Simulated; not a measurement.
# What PBE and CCSD(T) cost for CH3AlSSi

CH3AlSSi has 7 atoms, and is taken here as neutral and with spin multiplicity 1. A run at the CCSD(T)/def2-TZVPP level (199 basis functions) needed 47 s, on 2 threads of an Arm Neoverse V2. Every run below took under a minute.

Neighbour distances include: Al–S 2.18 Å, Si–C 1.70 Å, Al–C 1.79 Å, S–H 1.35 Å. Single points, computed with an electronic-structure code. Settings: def2-TZVPP (199 functions). Each run used 2 threads of an Arm Neoverse V2.
- PBE-D4: 2.5 s; energy −969.48957 hartree
- r²SCAN-D4: 6.0 s; energy −969.88646 hartree
- B3LYP-D4: 3.4 s; energy −970.06137 hartree
- PBE0-D4: 3.5 s; energy −969.56668 hartree, HOMO–LUMO gap 4.20 eV
- ωB97M-V: 11 s; energy −969.90891 hartree
- CCSD(T) (16 frozen orbitals): 47 s; energy −968.54483 hartree, correlation energy −0.59577 hartree

With matching settings and hardware, r²SCAN-D4 took about 2.4 times as long as PBE-D4, ωB97M-V about 4.4 times and CCSD(T) about 19 times.

The CCSD(T) run was launched with `dft run in.yaml --threads 2 --pin off --events-out ev --progress --plain --max-ram 4352MiB`.

Each time is the wall time of a single run on a shared host, where other jobs can slow it. The times of the program are those of a development build of December 2026. Unless noted, its times include a search for a lower state from other starts. The results hold for the settings shown, and need not be converged.
